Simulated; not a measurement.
# CHOSi at 12 levels of theory: results, times and hardware

CHOSi has 4 atoms, and is taken here as neutral and with spin multiplicity 2. A run at the CCSDT(Q)/cc-pVDZ level (51 basis functions) took 5.2 min, on 1 thread of an Intel Xeon Platinum 8259CL (Cascade Lake). Every run below took under ten minutes.

Neighbour distances: Si–O 1.63 Å, C–O 1.29 Å, C–H 1.12 Å. Single points, computed with an electronic-structure code.

| Method | Basis | Energy (hartree) | Correlation energy (hartree) | Wall time | Hardware | Notes |
| --- | --- | --- | --- | --- | --- | --- |
| PBE | cc-pVDZ (51 functions) | −403.00549 | – | 7.0 s | 1 thread, Intel Xeon Platinum 8259CL (Cascade Lake) | unrestricted |
| r²SCAN | cc-pVDZ (51 functions) | −403.18669 | – | 7.5 s | 1 thread, Intel Xeon Platinum 8259CL (Cascade Lake) | unrestricted |
| HF | cc-pVDZ (51 functions) | −402.11315 | – | 3.3 s | 1 thread, Intel Xeon Platinum 8259CL (Cascade Lake) | unrestricted |
| B3LYP | cc-pVDZ (51 functions) | −403.29263 | – | 3.4 s | 1 thread, Intel Xeon Platinum 8259CL (Cascade Lake) | unrestricted |
| HSE06 | cc-pVDZ (51 functions) | −403.00773 | – | 4.2 s | 1 thread, Intel Xeon Platinum 8259CL (Cascade Lake) | unrestricted |
| PBE0 | cc-pVDZ (51 functions) | −403.01864 | – | 3.7 s | 1 thread, Intel Xeon Platinum 8259CL (Cascade Lake) | unrestricted |
| B2PLYP | cc-pVDZ (51 functions) | −403.03784 | – | 14 s | 1 thread, Intel Xeon Platinum 8259CL (Cascade Lake) | 7 frozen orbitals; unrestricted |
| MP2 | cc-pVDZ (51 functions) | −402.46632 | −0.35317 | 5.5 s | 1 thread, Intel Xeon Platinum 8259CL (Cascade Lake) | no frozen orbitals; unrestricted |
| RPA@PBE | cc-pVDZ (51 functions) | −402.67890 | −0.63678 | 10 s | 1 thread, Intel Xeon Platinum 8259CL (Cascade Lake) | 7 frozen orbitals; unrestricted |
| SC-NEVPT2(9,9) | cc-pVDZ (51 functions) | −402.43682 | – | 20 s | 1 thread, Intel Xeon Platinum 8259CL (Cascade Lake) | frozen core; restricted open-shell |
| CCSD(T) | cc-pVDZ (51 functions) | −402.51108 | −0.39792 | 28 s | 1 thread, Intel Xeon Platinum 8259CL (Cascade Lake) | 7 frozen orbitals; unrestricted |
| CCSD(T) | def2-TZVPP (118 functions) | −402.65677 | −0.48785 | 36 s | 1 × NVIDIA H100 + 2 threads, AMD EPYC 7R13 (Zen 3) | 7 frozen orbitals; unrestricted |
| CCSDT(Q) | cc-pVDZ (51 functions) | −402.51754 | −0.40438 | 5.2 min | 1 thread, Intel Xeon Platinum 8259CL (Cascade Lake) | 7 frozen orbitals; unrestricted |

No ratio to PBE/cc-pVDZ is drawn for the higher levels, because of different hardware or settings or searches for a lower state. ⟨S²⟩ of the unrestricted determinant reaches 1.18, against 0.75 for a pure spin state. CCSDT(Q)/cc-pVDZ lies 6.46 millihartree below CCSD(T)/cc-pVDZ. The T1 diagnostic reaches 0.095, so coupled cluster is less dependable here than usual. A busy host probably lengthened the run of CCSD(T)/def2-TZVPP.

The CCSDT(Q)/cc-pVDZ run was launched with `dft run in.yaml --threads 1 --pin off --events-out ev --progress --plain --max-ram 2393MiB`.

Times are wall-clock times, each measured once on a host shared with other jobs, which makes it rough. Other jobs may have used the GPU too. The times of the program are those of a development build of December 2026. Unless noted, its times include a search for a lower state from other starts. Results belong to these settings; their convergence is not shown here.
